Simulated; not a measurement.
# FeSi47C48 at 4 levels of theory: results, times and hardware

The system is a supercell of composition FeSi47C48 with a charge of +1 per cell. A run at the HSE06 level (96 atoms, 1×1×1 k mesh) needed 88 s, on one NVIDIA H100 GPU and 4 threads of an AMD EPYC 7R13 (Zen 3).

Cell: 96 atoms, edges of 9.234, 10.663 and 10.076 Å, angles of 90°, 10.33 Å³ per atom. Single points with forces, populations and analysis of states, run with an electronic-structure code. Settings: spin-polarised. Each run used one NVIDIA H100 GPU and 4 threads of an AMD EPYC 7R13 (Zen 3).

| Method | Basis | k mesh | Gap (eV) | Largest force (eV/Å) | Net moment (μB) | Wall time | Notes |
| --- | --- | --- | --- | --- | --- | --- | --- |
| PBE | PAW, 420 eV | 1×1×1 shifted | 0.06 | 0.293 | 1.00 | 10 s | symmetry off |
| PBEsol | PAW, 420 eV | 1×1×1 | 0.04 | 0.297 | 1.00 | 7.3 s |  |
| r²SCAN | PAW, 500 eV | 1×1×1 shifted | 0.67 | 0.420 | 1.00 | 16 s | symmetry off |
| HSE06 | PAW, 420 eV | 1×1×1 | – | 0.554 | – | 88 s |  |

No ratio to PBE is drawn for r²SCAN or HSE06, since the runs differ in settings. At one k point in this cell, the results of HSE06 may be off.

The HSE06 run was launched with `dft run in.yaml --threads 4 --pin off --max-ram 42750MiB --runs-dir r --events-out ev --progress --plain --backend cuda --devices 0, --max-vram 37GiB`.

Times are wall-clock times, each measured once on a host shared with other jobs, which makes it rough. Other jobs may have used the GPU too. The program was a development build of December 2026, and later builds may differ in speed. With spin, its times can include a search for a lower state. Gaps lie between the cell's highest filled and lowest empty level on the k mesh. Results belong to these settings; their convergence is not shown here.
